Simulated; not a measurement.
# What PBE and CCSDT(Q) cost for SiAsH3

SiAsH3 has 5 atoms, and is taken here as neutral and with spin multiplicity 3, which need not be its ground state. A run at the CCSDT(Q)/cc-pVTZ level (119 basis functions) needed 49 s, on one NVIDIA H100 GPU and 2 threads of an AMD EPYC 7R13 (Zen 3). Every run below took under a minute.

Neighbour distances: Si–As 2.17 Å, As–H 1.71 Å, Si–H 1.49 to 1.70 Å. Single points, computed with an electronic-structure code. Settings: unrestricted.

| Method | Basis | Energy (hartree) | Correlation energy (hartree) | Wall time | Hardware | Notes |
| --- | --- | --- | --- | --- | --- | --- |
| PBE | cc-pVDZ (60 functions) | −2526.53564 | – | 1.4 s | 1 thread, AMD EPYC 7R13 (Zen 3) |  |
| r²SCAN | cc-pVDZ (60 functions) | −2526.98910 | – | 3.6 s | 1 thread, AMD EPYC 7R13 (Zen 3) |  |
| HF | cc-pVDZ (60 functions) | −2524.73907 | – | 1.9 s | 1 thread, AMD EPYC 7R13 (Zen 3) |  |
| B3LYP | cc-pVDZ (60 functions) | −2527.08531 | – | 2.4 s | 1 thread, AMD EPYC 7R13 (Zen 3) |  |
| PBE0 | cc-pVDZ (60 functions) | −2526.63047 | – | 2.3 s | 1 thread, AMD EPYC 7R13 (Zen 3) |  |
| ωB97M-V | cc-pVDZ (60 functions) | −2526.86226 | – | 9.0 s | 1 thread, AMD EPYC 7R13 (Zen 3) |  |
| B2PLYP | cc-pVDZ (60 functions) | −2526.46423 | – | 2.5 s | 1 thread, AMD EPYC 7R13 (Zen 3) | 19 frozen orbitals |
| RPA@PBE | cc-pVDZ (60 functions) | −2525.08635 | −0.37671 | 2.3 s | 1 thread, AMD EPYC 7R13 (Zen 3) | 19 frozen orbitals |
| CCSD(T) | cc-pVDZ (60 functions) | −2524.97408 | −0.23500 | 5.0 s | 1 thread, AMD EPYC 7R13 (Zen 3) | 19 frozen orbitals |
| CCSD(T) | cc-pVTZ (119 functions) | −2525.11701 | −0.28822 | 24 s | 1 × NVIDIA H100 + 2 threads, AMD EPYC 7R13 (Zen 3) | 19 frozen orbitals; also forces |
| CCSDT(Q) | cc-pVTZ (119 functions) | −2525.11935 | −0.29056 | 49 s | 1 × NVIDIA H100 + 2 threads, AMD EPYC 7R13 (Zen 3) | 19 frozen orbitals |

No ratio to PBE/cc-pVDZ is drawn for the higher levels, because of different hardware or settings or searches for a lower state. CCSDT(Q)/cc-pVTZ lies 2.34 millihartree below CCSD(T)/cc-pVTZ.

The CCSDT(Q)/cc-pVTZ run was launched with `dft run in.yaml --threads 2 --pin off --events-out ev --progress --plain --max-ram 24576MiB --backend cuda --devices 0, --max-vram 18GiB`.

Each time is the wall time of a single run on a host shared with other jobs, which makes it rough. Other jobs may have used the GPU too. The program was a development build of December 2026, and later builds may differ in speed. Unless noted, its times include a search for a lower state from other starts. The results hold for the settings shown, and need not be converged.
